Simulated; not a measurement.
What PBE and MP2 cost for C4NiO4S4

C4NiO4S4 has 13 atoms, and is taken here with a charge of −2 and with spin multiplicity 3, which need not be its ground state. A run at the MP2/def2-SVPD level (314 basis functions) needed 2.9 min, on 6 threads of an Arm Neoverse N1, building on an earlier run. Every run below took under five minutes.

Neighbour distances: Ni–S 2.26 Å, C–S 1.76 to 1.77 Å, C–O 1.23 Å, C–C 1.57 Å. Single points, computed with an electronic-structure code. Settings: unrestricted; no search from other starts; started from an earlier run. Each one ran with 6 threads of an Arm Neoverse N1.

Method     Basis                      Energy (hartree)  Correlation energy (hartree)  Wall time  Notes
PBE-D4     def2-SVP (215 functions)   −3552.23007       –                             13 s
r²SCAN-D4  def2-SVP (215 functions)   −3553.27040       –                             42 s
PBE0-D4    def2-SVP (215 functions)   −3552.31704       –                             20 s
MP2        def2-SVPD (314 functions)  −3549.26343       −2.21311                      2.9 min    33 frozen orbitals

No ratio to PBE-D4/def2-SVP is drawn for r²SCAN-D4/def2-SVP, PBE0-D4/def2-SVP or MP2/def2-SVPD, because of different settings or a start from an earlier run. The highest filled level lies above zero in at least one run, where the extra charge is then held only by the finite basis.

The MP2/def2-SVPD run was launched with:
    dft run in.yaml --threads 6 --pin off --events-out ev --progress --plain --max-ram 7833MiB

Times are wall-clock times, each measured once on a host shared with other jobs, which makes it rough. The program was a development build of December 2026, and later builds may differ in speed. Results belong to these settings; their convergence is not shown here.
